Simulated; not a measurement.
# What PBE and r²SCAN cost for MgFe

The system is a crystal of composition MgFe. A run at the r²SCAN level (2 atoms, 18×18×18 k mesh) took 46 s, on 1 thread of an Arm Neoverse V1. Every run below took under a minute.

Cell: 2 atoms, space group R-3m, edges of 4.815 Å, angles of 33.7°, 15.31 Å³ per atom. Single points with forces and stress, run with an electronic-structure code. Settings: an 18×18×18 k mesh; no spin polarisation. Each one ran with 1 thread of an Arm Neoverse V1.

| Method | Basis | Gap (eV) | Pressure (GPa) | Wall time |
| --- | --- | --- | --- | --- |
| PBE | PAW, 420 eV | none | −8.4 | 15 s |
| r²SCAN | PAW, 500 eV | none | −10.8 | 46 s |

No cost ratio is given, since the runs differ in settings.

The r²SCAN run was launched with `dft run input.yaml --threads 1 --pin off --max-ram 2560MiB --backend cpu --events-out ev --progress --plain --runs-dir out`.

Times are wall-clock times, each measured once on a shared host, where other jobs can slow it. The program was a development build of December 2026, and later builds may differ in speed. The results hold for the settings shown, and need not be converged.
